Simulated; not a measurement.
# C6H2O2S: results and run times by method

C6H2O2S (SMILES C#CC#CC(=S)OC=O) has 11 atoms, and is taken here as neutral and with spin multiplicity 1. A run at the r²SCAN-D4/def2-SVP level (140 basis functions) took 1.7 s, on 4 threads of an Arm Neoverse V2.

Neighbour distances: C–S 1.64 Å, C–O 1.19 to 1.37 Å, C–C 1.21 to 1.39 Å, C–H 1.05 to 1.10 Å. Single points, computed with an electronic-structure code. Each run used 4 threads of an Arm Neoverse V2.
- r²SCAN-D4 (def2-SVP, 140 functions; no search from other starts): 1.7 s; energy −777.68572 hartree
- HF (STO-3G, 51 functions): 0.24 s; energy −766.21698 hartree

No cost ratio is given, since the runs differ in settings.

The r²SCAN-D4/def2-SVP run was launched with `dft run input.yaml --threads 4 --pin off --max-ram 7830MiB --events-out events.jsonl --progress --plain --runs-dir runs`.

Times are wall-clock times, each measured once on a host shared with other jobs, which makes it rough. The program was a development build of December 2026, and later builds may differ in speed. Unless noted, its times include a search for a lower state from other starts. Results belong to these settings; their convergence is not shown here.
